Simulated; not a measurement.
# CFSi2 at 2 levels of theory: results, times and hardware

CFSi2 has 4 atoms, and is taken here with a charge of +1 and with spin multiplicity 1. A run at the r²SCAN-D4/def2-SVP level (64 basis functions) needed 1.2 s, on 2 threads of an Arm Neoverse V1. Every run below took under ten seconds.

Neighbour distances: Si–C 1.85 Å, C–F 1.38 Å. Single points, computed with an electronic-structure code. Each run used 2 threads of an Arm Neoverse V1.
- r²SCAN-D4 (def2-SVP, 64 functions; no search from other starts): 1.2 s; energy −716.07454 hartree
- HF (STO-3G, 28 functions): 0.75 s; energy −706.33541 hartree

No cost ratio is given, since the runs differ in settings.

The r²SCAN-D4/def2-SVP run was launched with `dft run input.yaml --threads 2 --pin off --max-ram 4350MiB --events-out events.jsonl --progress --plain --runs-dir runs`.

Times are wall-clock times, each measured once on a host shared with other jobs, which makes it rough. The program was a development build of December 2026, and later builds may differ in speed. Unless noted, its times include a search for a lower state from other starts. Results belong to these settings; their convergence is not shown here.
